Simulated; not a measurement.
# What r²SCAN and CCSD(T) cost for C5H7ClO

C5H7ClO (SMILES C=CC=C(Cl)OC) has 14 atoms, and is taken here as neutral and with spin multiplicity 1. A run at the CCSD(T)/def2-SVP level (137 basis functions) took 74 s, on 2 threads of an Intel Xeon at 2.5 GHz (Skylake/Cascade Lake).

Neighbour distances: C–Cl 1.76 Å, C–O 1.34 to 1.43 Å, C–C 1.35 to 1.45 Å, C–H 1.09 to 1.10 Å. Single points, computed with an electronic-structure code. Each one ran with 2 threads of an Intel Xeon at 2.5 GHz (Skylake/Cascade Lake).
- MP2 (def2-TZVPP, 326 functions; 11 frozen orbitals): 39 s; energy −729.07410 hartree, correlation energy −1.24009 hartree
- CCSD(T) (def2-SVP, 137 functions; 11 frozen orbitals): 74 s; energy −728.45857 hartree, correlation energy −1.08832 hartree

No cost ratio is given, since the runs differ in settings.

Another geometry was used too. Neighbour distances: C–Cl 1.74 Å, C–O 1.34 to 1.41 Å, C–C 1.33 to 1.44 Å, C–H 1.08 to 1.09 Å. Single point, computed with an electronic-structure code. Settings: def2-SVP (137 functions); no search from other starts. r²SCAN-D4 took 5.4 s on 2 threads of an Intel Xeon at 2.5 GHz (Skylake/Cascade Lake). Result: energy −729.58406 hartree, HOMO–LUMO gap 3.90 eV.

The CCSD(T)/def2-SVP run was launched with `dft run input.yaml --threads 2 --pin off --max-ram 5220MiB --events-out events.jsonl --progress --plain --runs-dir runs`.

Each time is the wall time of a single run on a shared host, where other jobs can slow it. The program was a development build of December 2026, and later builds may differ in speed. Unless noted, its times include a search for a lower state from other starts. Results belong to these settings; their convergence is not shown here.
